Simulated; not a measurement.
# How long does CCSD(T) take for C2H5BrIn?

C2H5BrIn (SMILES C[CH2][In][Br]) has 9 atoms, and is taken here as neutral and with spin multiplicity 2. A run at the CCSD(T)/def2-TZVPP level (230 basis functions) took 13 s, on one NVIDIA H100 GPU and 2 threads of an AMD EPYC 7R13 (Zen 3).

Neighbour distances: In–Br 2.55 Å, In–C 2.26 Å, C–C 1.51 Å, C–H 1.09 to 1.10 Å. Single points, computed with an electronic-structure code. Settings: unrestricted; core potential.

| Method | Basis | Energy (hartree) | Correlation energy (hartree) | Dipole (D) | Wall time | Hardware | Notes |
| --- | --- | --- | --- | --- | --- | --- | --- |
| PBE-D4 | def2-TZVPP (230 functions) | −2843.08826 | – | 3.61 | 7.5 s | 2 threads, AMD EPYC 7R13 (Zen 3) | also forces |
| r²SCAN-D4 | def2-TZVPP (230 functions) | −2843.58899 | – | 3.79 | 16 s | 2 threads, AMD EPYC 7R13 (Zen 3) | also forces |
| B3LYP-D4 | def2-TZVPP (230 functions) | −2843.69534 | – | 3.82 | 14 s | 2 threads, AMD EPYC 7R13 (Zen 3) | also forces |
| PBE0-D4 | def2-TZVPP (230 functions) | −2843.18902 | – | – | 13 s | 2 threads, AMD EPYC 7R13 (Zen 3) |  |
| ωB97M-V | def2-TZVPP (230 functions) | −2843.32991 | – | 3.78 | 41 s | 2 threads, AMD EPYC 7R13 (Zen 3) | also forces |
| B2PLYP | def2-TZVPP (230 functions) | −2842.90392 | – | – | 22 s | 2 threads, AMD EPYC 7R13 (Zen 3) | 15 frozen orbitals |
| MP2 | def2-QZVPP (435 functions) | −2841.82388 | −1.41929 | – | 13 s | 1 × NVIDIA H100 + 2 threads, AMD EPYC 7R13 (Zen 3) | 15 frozen orbitals |
| CCSD(T) | def2-TZVPP (230 functions) | −2841.29951 | −0.94899 | – | 13 s | 1 × NVIDIA H100 + 2 threads, AMD EPYC 7R13 (Zen 3) | 15 frozen orbitals |

No ratio to PBE-D4/def2-TZVPP is drawn for the higher levels, because of different hardware or settings or searches for a lower state.

Neighbour distances at the start: In–Br 2.59 Å, In–C 2.34 Å, C–C 1.51 Å, C–H 1.11 to 1.12 Å. Geometry optimisation, computed with an electronic-structure code. Settings: def2-TZVP (190 functions); unrestricted; core potential. PBE0-D4 took 53 s on one NVIDIA H100 GPU and 2 threads of an AMD EPYC 7R13 (Zen 3). Result: energy −2843.18739 hartree, dipole 3.80 D.

The CCSD(T)/def2-TZVPP run was launched with `dft run in.yaml --threads 2 --pin off --events-out ev --progress --plain --max-ram 32768MiB --backend cuda --devices 0, --max-vram 18GiB`.

Each time is the wall time of a single run on a shared host, where other jobs can slow it. Other jobs may have used the GPU too. The times of the program are those of a development build of December 2026. Unless noted, its times include a search for a lower state from other starts. The results hold for the settings shown, and need not be converged.
